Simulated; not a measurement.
# CH7AlB2: results and run times by method

CH7AlB2 has 11 atoms, and is taken here as neutral and with spin multiplicity 3, which need not be its ground state. A run at the ωB97X-V/x2c-TZVPPall level (233 basis functions) took 42 s, on 2 threads of an Arm Neoverse V1. Every run below took under a minute.

Neighbour distances include: Al–C 2.04 Å, Al–B 2.27 Å, B–C 1.50 to 1.52 Å, Al–H 1.58 Å. Single points with forces, run with an electronic-structure code. Settings: unrestricted. Each one ran with 2 threads of an Arm Neoverse V1.
- PBE-D3(BJ) (pcseg-2, 222 functions): 20 s; energy −334.01467 hartree, dipole 1.13 D
- ωB97X-V (x2c-TZVPPall, 233 functions): 42 s; energy −334.68263 hartree, dipole 1.89 D

No ratio is drawn from the two times, since the runs differ in settings.

The ωB97X-V/x2c-TZVPPall run was launched with `dft run in.yaml --threads 2 --pin off --events-out ev --progress --plain --max-ram 4352MiB`.

Times are wall-clock times, each measured once on a shared host, where other jobs can slow it. The times of the program are those of a development build of December 2026. Unless noted, its times include a search for a lower state from other starts. The results hold for the settings shown, and need not be converged.
